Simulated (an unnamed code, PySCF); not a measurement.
# The cost of calculations on C6H4O

C6H4O (SMILES C#CC1=CCC1=O) has 11 atoms, and is taken here as neutral and with spin multiplicity 1. A run at the CCSD(T)/def2-SVP level (118 basis functions) took 16 s in the unnamed code, on 2 threads of an Intel Xeon at 2.7 GHz.

Neighbour distances: C–O 1.19 Å, C–C 1.20 to 1.54 Å, C–H 1.05 to 1.09 Å. NMR calculations, run with PySCF 2.14.0 (with in-house routines). Settings: density fitting. Each one ran with 1 thread of an Intel Xeon Platinum 8488C (Sapphire Rapids).

| Method | Basis | Mean C shielding (ppm) | Mean H shielding (ppm) | HOMO–LUMO gap (eV) | Notes |
| --- | --- | --- | --- | --- | --- |
| KT2 | 3-21G (71 functions) | 109.3 | 28.62 | 3.34 | also field gradients and a triplet excitation |
| PBE0 | def2-SVP (118 functions) | 81.7 | 27.56 | 5.49 |  |

Another geometry was used too. Neighbour distances: C–O 1.20 Å, C–C 1.22 to 1.56 Å, C–H 1.07 to 1.10 Å. Single points, run with the unnamed code. Each one ran with 2 threads of an Intel Xeon at 2.7 GHz.

| Method | Basis | Energy (hartree) | Correlation energy (hartree) | Wall time | Notes |
| --- | --- | --- | --- | --- | --- |
| MP2 | def2-TZVPP (273 functions) | −305.53833 | −1.14736 | 9.6 s | 7 frozen orbitals |
| CCSD(T) | def2-SVP (118 functions) | −305.06334 | −1.01950 | 16 s | 7 frozen orbitals |

No cost ratio is given, since the runs differ in settings.

Neighbour distances: C–O 1.19 Å, C–C 1.20 to 1.54 Å, C–H 1.05 to 1.09 Å. Single point, computed with the unnamed code. Settings: def2-SVP (118 functions); no search from other starts. r²SCAN-D4 took 1.8 s on 2 threads of an Intel Xeon at 2.7 GHz. Result: energy −305.73634 hartree.

The CCSD(T)/def2-SVP run was launched with `dft run input.yaml --threads 2 --pin off --max-ram 4350MiB --events-out events.jsonl --progress --plain --runs-dir runs`.

Each time is the wall time of a single run on a shared host, where other jobs can slow it. The unnamed code was a development build of December 2026, and later builds may differ in speed. Unless noted, its times include a search for a lower state from other starts. Results belong to these settings; their convergence is not shown here.
